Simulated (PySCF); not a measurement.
C6H9Br: results and run times by method

C6H9Br (SMILES C=C1C(Br)C1CC) has 16 atoms, and is taken here as neutral and with spin multiplicity 1. A TDDFT calculation at the PBE0/def2-SVPD level (233 basis functions) needed 44 s in PySCF, on 1 thread of an Intel Xeon Platinum 8488C (Sapphire Rapids). Every run below took under five minutes.

Neighbour distances: C–Br 1.94 Å, C–C 1.31 to 1.53 Å, C–H 1.08 to 1.09 Å. TDDFT calculation with polarisability and fields on a grid, run with PySCF 2.14.0 (with in-house routines). Settings: def2-SVPD (233 functions); density fitting. PBE0 (6 singlets and 2 triplets) took 44 s on 1 thread of an Intel Xeon Platinum 8488C (Sapphire Rapids). Result: lowest singlet excitation 5.13 eV, HOMO–LUMO gap 6.50 eV.

Another geometry was used too. Neighbour distances: C–Br 1.92 Å, C–C 1.32 to 1.53 Å, C–H 1.09 to 1.10 Å. TDDFT calculation with polarisability, run with PySCF 2.14.0 (with in-house routines). Settings: def2-SVPD (233 functions); density fitting; continuum solvent, acetone. B3LYP (6 singlets) took 94 s on 1 thread of an Intel Xeon at 2.5 GHz. Result: lowest singlet excitation 5.11 eV, HOMO–LUMO gap 6.11 eV.

Times are wall-clock times, each measured once on a shared host, where other jobs can slow it. Results belong to these settings; their convergence is not shown here.
